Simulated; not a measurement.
# How long does PBE0 take for C2H5F3Ti?

C2H5F3Ti has 11 atoms, and is taken here as neutral and with spin multiplicity 3, which need not be its ground state. A run at the PBE0-D4/def2-TZVP level (230 basis functions) took 21 s, on 4 threads of an Arm Neoverse V2. Every run below took under a minute.

Neighbour distances: Ti–F 1.74 Å, Ti–C 2.03 to 2.93 Å, C–C 1.52 Å, C–H 1.10 to 1.11 Å. Single points, computed with an electronic-structure code. Settings: def2-TZVP (230 functions); unrestricted; no search from other starts. Hardware for each run: 4 threads of an Arm Neoverse V2.
- PBE-D4 (started from an earlier run): 13 s; energy −1227.88182 hartree
- r²SCAN-D4 (started from an earlier run): 21 s; energy −1228.29704 hartree
- PBE0-D4: 21 s; energy −1227.90583 hartree

No ratio to PBE-D4 is drawn for r²SCAN-D4 or PBE0-D4, because of different settings or a start from an earlier run.

The PBE0-D4 run was launched with `dft run in.yaml --threads 4 --pin off --events-out ev --progress --plain --max-ram 4787MiB`.

Times are wall-clock times, each measured once on a host shared with other jobs, which makes it rough. The program was a development build of December 2026, and later builds may differ in speed. Results belong to these settings; their convergence is not shown here.
